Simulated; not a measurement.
# GeSiH2OF: results and run times by method

GeSiH2OF (SMILES O=[SiH][GeH][F]) has 6 atoms, and is taken here as neutral and with spin multiplicity 2. A run at the r²SCAN-D4/def2-SVP level (88 basis functions) took 4.5 s, on 2 threads of an Intel Xeon at 2.5 GHz (Skylake/Cascade Lake). Every run below took under ten seconds.

Neighbour distances include: Ge–Si 2.47 Å, Ge–F 1.83 Å, Si–O 1.51 Å, Ge–H 1.61 Å. Single points, run with an electronic-structure code. Settings: unrestricted. Hardware for each run: 2 threads of an Intel Xeon at 2.5 GHz (Skylake/Cascade Lake).

| Method | Basis | Energy (hartree) | Wall time | Notes |
| --- | --- | --- | --- | --- |
| r²SCAN-D4 | def2-SVP (88 functions) | −2542.14254 | 4.5 s | no search from other starts |
| HF | STO-3G (39 functions) | −2510.29036 | 3.6 s |  |

No cost ratio is given, since the runs differ in settings. ⟨S²⟩ of the unrestricted determinant reaches 1.25, against 0.75 for a pure spin state.

The r²SCAN-D4/def2-SVP run was launched with `dft run input.yaml --threads 2 --pin off --max-ram 4350MiB --events-out events.jsonl --progress --plain --runs-dir runs`.

Each time is the wall time of a single run on a shared host, where other jobs can slow it. The program was a development build of December 2026, and later builds may differ in speed. Unless noted, its times include a search for a lower state from other starts. The results hold for the settings shown, and need not be converged.
